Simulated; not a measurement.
# Sn23H32: results and run times by method

Sn23H32 has 55 atoms, and is taken here as neutral and with spin multiplicity 3, which need not be its ground state. A run at the MP2/def2-SVP level (758 basis functions) took 28 s, on one NVIDIA H100 GPU and 11 threads of an AMD EPYC 7R13 (Zen 3), building on an earlier run. Every run below took under a minute.

Neighbour distances: Sn–Sn 2.81 to 2.86 Å, Sn–H 1.73 to 1.92 Å. Single points, computed with an electronic-structure code. Settings: unrestricted; no search from other starts; core potential; started from an earlier run. Each one ran with one NVIDIA H100 GPU and 11 threads of an AMD EPYC 7R13 (Zen 3).

| Method | Basis | Energy (hartree) | Correlation energy (hartree) | Wall time | Notes |
| --- | --- | --- | --- | --- | --- |
| BLYP-D4 | def2-TZVP (1342 functions) | −4947.49127 | – | 15 s | density fitting |
| PBE-D4 | def2-TZVP (1342 functions) | −4948.63685 | – | 14 s | density fitting |
| r²SCAN-D4 | def2-TZVP (1342 functions) | −4950.52821 | – | 18 s | density fitting |
| PBE0-D4 | def2-TZVP (1342 functions) | −4948.88563 | – | 27 s | density fitting |
| MP2 | def2-SVP (758 functions) | −4928.49170 | −2.57942 | 28 s | 92 frozen orbitals |

No ratio to PBE-D4/def2-TZVP is drawn for r²SCAN-D4/def2-TZVP, PBE0-D4/def2-TZVP or MP2/def2-SVP, because of different settings or a start from an earlier run.

The MP2/def2-SVP run was launched with `dft run in.yaml --threads 11 --pin off --events-out ev --progress --plain --max-ram 174080MiB --backend cuda --devices 0, --max-vram 75GiB`.

Each time is the wall time of a single run on a shared host, where other jobs can slow it. The program was a development build of December 2026, and later builds may differ in speed. Results belong to these settings; their convergence is not shown here.
